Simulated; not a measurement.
# Timings for C4H7ClO: PBE, CCSD(T) and more

C4H7ClO (SMILES CC(Cl)=CCO) has 13 atoms, and is taken here as neutral and with spin multiplicity 1. A run at the CCSD(T)/def2-TZVPP level (295 basis functions) finished in 15 s, on one NVIDIA H100 GPU and 2 threads of an AMD EPYC 7R13 (Zen 3).

Neighbour distances include: C–Cl 1.74 Å, C–O 1.42 Å, C–C 1.33 to 1.49 Å, O–H 0.96 Å. Single points, computed with an electronic-structure code. Hardware for each run: one NVIDIA H100 GPU and 2 threads of an AMD EPYC 7R13 (Zen 3).

| Method | Basis | Energy (hartree) | Correlation energy (hartree) | HOMO–LUMO gap (eV) | Dipole (D) | Wall time | Notes |
| --- | --- | --- | --- | --- | --- | --- | --- |
| PBE-D4 | def2-TZVPP (295 functions) | −691.67689 | – | 4.81 | 1.72 | 7.5 s | also forces |
| r²SCAN-D4 | def2-TZVPP (295 functions) | −691.98458 | – | 5.28 | 1.79 | 8.0 s | also forces |
| PBE0-D4 | def2-TZVPP (295 functions) | −691.73221 | – | 7.04 | – | 10 s |  |
| ωB97M-V | def2-TZVPP (295 functions) | −692.02223 | – | 11.27 | 1.79 | 17 s | also forces |
| ωB97X-V | def2-TZVPP (295 functions) | −692.00766 | – | 11.53 | – | 12 s |  |
| B2PLYP | def2-TZVPP (295 functions) | −691.82090 | – | – | – | 10 s | 10 frozen orbitals |
| MP2 | def2-QZVPP (565 functions) | −691.19095 | −1.17990 | – | – | 10 s | 10 frozen orbitals |
| CCSD(T) | def2-TZVPP (295 functions) | −691.18392 | −1.19618 | – | – | 15 s | 10 frozen orbitals |

No ratio to PBE-D4/def2-TZVPP is drawn for the higher levels, because of different settings or a GPU on a shared host.

The CCSD(T)/def2-TZVPP run was launched with `dft run in.yaml --threads 2 --pin off --events-out ev --progress --plain --max-ram 32768MiB --backend cuda --devices 0, --max-vram 18GiB`.

Each time is the wall time of a single run on a shared host, where other jobs can slow it. Other jobs may have used the GPU too. The program was a development build of December 2026, and later builds may differ in speed. Unless noted, its times include a search for a lower state from other starts. Results belong to these settings; their convergence is not shown here.
